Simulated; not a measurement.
# Timings for C2H6F3NOSi2: r²SCAN, CCSD(T) and more

C2H6F3NOSi2 (SMILES O=C[SiH](N[SiH3])C(F)(F)F) has 15 atoms, and is taken here as neutral and with spin multiplicity 1. A run at the CCSD(T)/def2-SVP level (164 basis functions) needed 5.1 min, on 2 threads of an AMD EPYC (Zen 3). Every run below took under ten minutes.

Neighbour distances include: Si–N 1.72 to 1.75 Å, Si–C 1.94 Å, C–F 1.35 Å, C–O 1.21 Å. Single points, run with an electronic-structure code. Each run used 2 threads of an AMD EPYC (Zen 3).

| Method | Basis | Energy (hartree) | Correlation energy (hartree) | Wall time | Notes |
| --- | --- | --- | --- | --- | --- |
| MP2 | def2-TZVPP (385 functions) | −1086.73873 | −1.73306 | 60 s | 17 frozen orbitals |
| CCSD(T) | def2-SVP (164 functions) | −1085.61185 | −1.44052 | 5.1 min | 17 frozen orbitals |

No cost ratio is given, since the runs differ in settings.

Another geometry was used too. Neighbour distances include: Si–N 1.70 to 1.78 Å, Si–C 1.91 to 1.94 Å, C–F 1.35 Å, C–O 1.20 Å. Single point, run with an electronic-structure code. Settings: def2-SVP (164 functions); no search from other starts. r²SCAN-D4 took 10 s on 2 threads of an AMD EPYC (Zen 3). Result: energy −1087.47373 hartree, HOMO–LUMO gap 3.31 eV.

The CCSD(T)/def2-SVP run was launched with `dft run input.yaml --threads 2 --pin off --max-ram 5220MiB --events-out events.jsonl --progress --plain --runs-dir runs`.

Times are wall-clock times, each measured once on a shared host, where other jobs can slow it. The program was a development build of December 2026, and later builds may differ in speed. Unless noted, its times include a search for a lower state from other starts. The results hold for the settings shown, and need not be converged.
